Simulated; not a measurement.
The cost of calculations on Zr31SnO64

The system is a supercell of composition Zr31SnO64. A run at the HSE06 level (96 atoms, 1×1×1 k mesh) took 3.7 min, on 8 threads of an Arm Neoverse V2, building on an earlier run. Every run below took under five minutes.

Cell: 96 atoms, edges of 10.379, 10.483 and 10.758 Å, angles of 90°, 99.7° and 90°, 12.02 Å³ per atom. Single points with forces, run with an electronic-structure code. Settings: no spin polarisation. Each run used 8 threads of an Arm Neoverse V2.

Method  Basis                         k mesh         Gap (eV)  Largest force (eV/Å)  Wall time  Notes
PBE     PAW (an earlier set), 420 eV  2×2×2 shifted  3.54      0.023                 1.7 min    started from an earlier run; also populations and analysis of states
r²SCAN  PAW (an earlier set), 500 eV  1×1×1          3.95      0.260                 17 s
HSE06   PAW (an earlier set), 420 eV  1×1×1          4.99      0.297                 3.7 min    started from an earlier run; also populations and analysis of states

No ratio to PBE is drawn for r²SCAN or HSE06, since the runs differ in settings.

The HSE06 run was launched with:
    dft run input.yaml --threads 8 --pin off --max-ram 19783MiB --backend cpu --events-out ev --progress --plain --runs-dir out

Each time is the wall time of a single run on a host shared with other jobs, which makes it rough. The times of the program are those of a development build of December 2026. Gaps lie between the cell's highest filled and lowest empty level on the k mesh. Results belong to these settings; their convergence is not shown here.
